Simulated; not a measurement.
# NaZn15S16 at 3 levels of theory: results, times and hardware

The system is a supercell of composition NaZn15S16 with a charge of +1 per cell. A run at the HSE06 level (32 atoms, 1×1×1 shifted k mesh) took 4.3 min, on 8 threads of an Intel Xeon Platinum 8175M (Skylake), building on an earlier run. Every run below took under five minutes.

Cell: 32 atoms, edges of 9.429 Å, angles of 109.5°, 20.16 Å³ per atom. Single points with forces, run with an electronic-structure code. Settings: a 1×1×1 shifted k mesh; spin-polarised; total moment held. Each run used 8 threads of an Intel Xeon Platinum 8175M (Skylake).
- PBE (plane waves to 550 eV with PAW (an earlier set)): 16 s; no gap, largest force 0.049 eV/Å, net moment 2.00 μB
- r²SCAN (plane waves to 500 eV with PAW (an earlier set)): 35 s; gap 0.02 eV, largest force 0.057 eV/Å, net moment 2.00 μB
- HSE06 (plane waves to 420 eV with PAW (an earlier set); started from an earlier run; also populations, field gradients and analysis of states): 4.3 min; largest force 0.142 eV/Å

No ratio to PBE is drawn for r²SCAN or HSE06, since the runs differ in settings. At one k point in this cell, the results of HSE06 may be off.

The HSE06 run was launched with `dft run input.yaml --threads 8 --pin off --max-ram 19783MiB --backend cpu --events-out ev --progress --plain --runs-dir out`.

Each time is the wall time of a single run on a shared host, where other jobs can slow it. The times of the program are those of a development build of December 2026. With spin, its times can include a search for a lower state. Gaps lie between the cell's highest filled and lowest empty level on the k mesh. The 1×1×1 mesh is coarse, and a denser one would cost more. Results belong to these settings; their convergence is not shown here.
